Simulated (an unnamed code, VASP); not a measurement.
# What PBE and HSE06 cost for In4Sb3N

The system is a crystal of composition In4Sb3N. A run at the HSE06 level (8 atoms, 4×4×2 k mesh) took 2.4 min in the unnamed code, on 4 threads of an Arm Neoverse V2.

Cell: 8 atoms, space group P-4m2, edges of 4.367, 4.367 and 12.216 Å, angles of 90°, 29.12 Å³ per atom. Single points with forces, stress and bands on a path, computed with the unnamed code. Settings: no spin polarisation. Hardware for each run: 4 threads of an Arm Neoverse V2.
- PBE (plane waves to 420 eV with PAW; 6×6×2 mesh; also fields on a grid): 18 s; no gap, pressure 1.8 GPa, largest force 0.123 eV/Å
- r²SCAN (plane waves to 500 eV with PAW; 6×6×2 mesh; also fields on a grid): 14 s; no gap, pressure 0.0 GPa, largest force 0.002 eV/Å
- HSE06 (plane waves to 420 eV with PAW; 4×4×2 mesh): 2.4 min; no gap, pressure −0.2 GPa, largest force 0.021 eV/Å

No ratio to PBE is drawn for r²SCAN or HSE06, since the runs differ in settings.

Starting cell: 8 atoms, space group P-4m2, edges of 4.397, 4.397 and 12.479 Å, angles of 90°, 30.16 Å³ per atom. Relaxation of cell and atoms, run with VASP 6.6.1. Settings: plane waves to 660 eV with PAW (In_d, N, Sb); a 6×6×2 k mesh; no spin polarisation; r²SCAN. Result: relaxed volume 29.17 Å³/atom, no gap.

The HSE06 run was launched with `dft run input.yaml --threads 4 --pin off --max-ram 6451MiB --backend cpu --events-out ev --progress --plain --runs-dir out`.

Times are wall-clock times, each measured once on a shared host, where other jobs can slow it. The times of the unnamed code are those of a development build of December 2026. The results hold for the settings shown, and need not be converged.
